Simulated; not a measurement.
# How long does HSE06 take for Sn24NO47?

The system is a supercell of composition Sn24NO47 with a charge of +1 per cell. A relaxation of the atoms at the HSE06 level (72 atoms, 1×1×1 shifted k mesh) needed 86 s, on one NVIDIA GB300 GPU and 8 threads of an Arm Neoverse V2.

Starting cell: 72 atoms, edges of 9.538, 9.538 and 9.636 Å, angles of 90°, 12.18 Å³ per atom. Relaxation of the atoms, run with an electronic-structure code. Further output: populations and analysis of states. Settings: plane waves to 420 eV with PAW; a 1×1×1 shifted k mesh; spin-polarised; symmetry off. HSE06 took 86 s on one NVIDIA GB300 GPU and 8 threads of an Arm Neoverse V2. Result: gap 0.32 eV.

At one k point in this cell, the results of HSE06 may be off.

Starting cell: 72 atoms, edges of 9.538, 9.538 and 9.636 Å, angles of 90°, 12.18 Å³ per atom. Its atoms' positions may differ from those above. Relaxation of the atoms, run with an electronic-structure code. Further output: populations. Settings: plane waves to 420 eV with PAW; a 1×1×1 shifted k mesh; spin-polarised; symmetry off. PBEsol took 8.1 s on one NVIDIA GB300 GPU and 8 threads of an Arm Neoverse V2. Result: gap 0.09 eV, net moment 0.02 μB.

The HSE06 run was launched with `dft run in.yaml --threads 8 --pin off --max-ram 118750MiB --runs-dir r --events-out ev --progress --plain --backend cuda --devices 0,`.

Each time is the wall time of a single run on a shared host, where other jobs can slow it. Other jobs may have used the GPU too. The times of the program are those of a development build of December 2026. With spin, its times can include a search for a lower state. Gaps lie between the cell's highest filled and lowest empty level on the k mesh. Some runs may not have reached the lowest state. Results belong to these settings; their convergence is not shown here.
